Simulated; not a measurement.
# How long does B3LYP take for C4H9AlO2?

C4H9AlO2 has 16 atoms, and is taken here with a charge of −1 and with spin multiplicity 2. A run at the B3LYP-D4/def2-TZVPD level (352 basis functions) needed 50 s, on 4 threads of an Arm Neoverse V2, building on an earlier run. Every run below took under five minutes.

Neighbour distances include: Al–O 1.96 Å, Al–C 1.96 to 2.30 Å, C–O 1.29 Å, C–C 1.50 Å. Single points, run with an electronic-structure code. Settings: def2-TZVPD (352 functions); unrestricted; no search from other starts. Each run used 4 threads of an Arm Neoverse V2.

| Method | Energy (hartree) | Wall time | Notes |
| --- | --- | --- | --- |
| PBE-D4 | −550.45684 | 35 s | started from an earlier run |
| B3LYP-D4 | −551.00436 | 50 s | started from an earlier run |
| PBE0-D4 | −550.49100 | 71 s |  |

No ratio to PBE-D4 is drawn for B3LYP-D4 or PBE0-D4, because of different settings or a start from an earlier run. The highest filled level lies above zero in at least one run, where the extra charge is then held only by the finite basis.

The B3LYP-D4 run was launched with `dft run in.yaml --threads 4 --pin off --events-out ev --progress --plain --max-ram 4787MiB`.

Each time is the wall time of a single run on a shared host, where other jobs can slow it. The times of the program are those of a development build of December 2026. The results hold for the settings shown, and need not be converged.
